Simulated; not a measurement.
Timings for Zn12Se12: r²SCAN and HSE06

The system is a slab of composition Zn12Se12. A run at the HSE06 level (24 atoms, 3×4×1 k mesh) took 50 s, on one NVIDIA GB300 GPU and 8 threads of an Arm Neoverse V2. Every run below took under a minute.

Cell: 24 atoms, edges of 6.532, 3.977 and 31.367 Å, angles of 90°. Single points with forces, populations and analysis of states, computed with an electronic-structure code. Settings: a 3×4×1 k mesh; no spin polarisation. Each one ran with one NVIDIA GB300 GPU and 8 threads of an Arm Neoverse V2.

Method  Basis        Gap (eV)  Largest force (eV/Å)  Wall time
r²SCAN  PAW, 500 eV  2.13      0.061                 5.8 s
HSE06   PAW, 420 eV  2.67      0.159                 50 s

No ratio is drawn from the two times, since the runs differ in settings.

The HSE06 run was launched with:
    dft run in.yaml --threads 8 --pin off --max-ram 118750MiB --runs-dir r --events-out ev --progress --plain --backend cuda --devices 0,

Times are wall-clock times, each measured once on a shared host, where other jobs can slow it. Other jobs may have used the GPU too. The times of the program are those of a development build of December 2026. Gaps lie between the cell's highest filled and lowest empty level on the k mesh. The results hold for the settings shown, and need not be converged.
